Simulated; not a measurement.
# CH6Si3: results and run times by method

CH6Si3 has 10 atoms, and is taken here as neutral and with spin multiplicity 1. A run at the r²SCAN-D4/def2-SVP level (98 basis functions) finished in 4.8 s, on 2 threads of an Intel Xeon at 2.5 GHz (Skylake/Cascade Lake).

Neighbour distances: Si–C 1.77 to 1.87 Å, Si–H 1.46 to 1.52 Å, C–H 1.08 Å. No bond of normal length joins CH2Si2 and SiH4, which come within 2.93 Å. Single points, computed with an electronic-structure code. Each one ran with 2 threads of an Intel Xeon at 2.5 GHz (Skylake/Cascade Lake).

| Method | Basis | Energy (hartree) | Wall time | Notes |
| --- | --- | --- | --- | --- |
| r²SCAN-D4 | def2-SVP (98 functions) | −909.63049 | 4.8 s | no search from other starts |
| HF | STO-3G (38 functions) | −897.49319 | 1.1 s |  |

No cost ratio is given, since the runs differ in settings.

The r²SCAN-D4/def2-SVP run was launched with `dft run input.yaml --threads 2 --pin off --max-ram 4350MiB --events-out events.jsonl --progress --plain --runs-dir runs`.

Times are wall-clock times, each measured once on a host shared with other jobs, which makes it rough. The times of the program are those of a development build of December 2026. Unless noted, its times include a search for a lower state from other starts. Results belong to these settings; their convergence is not shown here.
